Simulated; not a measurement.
# Timings for C6H6OS: HF and r²SCAN

C6H6OS (SMILES C=COc1ccsc1) has 14 atoms, and is taken here as neutral and with spin multiplicity 1. A run at the r²SCAN-D4/def2-SVP level (146 basis functions) took 2.3 s, on 4 threads of an Arm Neoverse V1. Every run below took under ten seconds.

Neighbour distances: C–S 1.72 Å, C–O 1.36 to 1.37 Å, C–C 1.32 to 1.42 Å, C–H 1.07 to 1.08 Å. Single points, run with an electronic-structure code. Hardware for each run: 4 threads of an Arm Neoverse V1.
- r²SCAN-D4 (def2-SVP, 146 functions; no search from other starts): 2.3 s; energy −705.05991 hartree
- HF (STO-3G, 50 functions): 0.22 s; energy −694.86527 hartree

No cost ratio is given, since the runs differ in settings.

The r²SCAN-D4/def2-SVP run was launched with `dft run input.yaml --threads 4 --pin off --max-ram 7830MiB --events-out events.jsonl --progress --plain --runs-dir runs`.

Each time is the wall time of a single run on a host shared with other jobs, which makes it rough. The program was a development build of December 2026, and later builds may differ in speed. Unless noted, its times include a search for a lower state from other starts. Results belong to these settings; their convergence is not shown here.
